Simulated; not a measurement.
# What r²SCAN and HSE06 cost for In6Ga6As12

The system is an interface cell of composition In6Ga6As12. A run at the HSE06 level (24 atoms, 4×4×1 k mesh) finished in 32 s, on one NVIDIA H100 GPU and 11 threads of an AMD EPYC 7R13 (Zen 3).

Cell: 24 atoms, edges of 4.304, 4.304 and 33.955 Å, angles of 90°. Single points with forces, populations and analysis of states, computed with an electronic-structure code. Settings: a 4×4×1 k mesh; no spin polarisation. Each one ran with one NVIDIA H100 GPU and 11 threads of an AMD EPYC 7R13 (Zen 3).

| Method | Basis | Gap (eV) | Largest force (eV/Å) | Wall time | Notes |
| --- | --- | --- | --- | --- | --- |
| r²SCAN | PAW, 500 eV | 0.02 | 0.039 | 4.5 s | also fields on a grid |
| HSE06 | PAW, 420 eV | 0.30 | 0.011 | 32 s |  |

No ratio is drawn from the two times, since the runs differ in settings.

The HSE06 run was launched with `dft run in.yaml --threads 11 --pin off --max-ram 161500MiB --runs-dir r --events-out ev --progress --plain --backend cuda --devices 0, --max-vram 75GiB`.

Times are wall-clock times, each measured once on a host shared with other jobs, which makes it rough. Other jobs may have used the GPU too. The program was a development build of December 2026, and later builds may differ in speed. Gaps lie between the cell's highest filled and lowest empty level on the k mesh. Results belong to these settings; their convergence is not shown here.
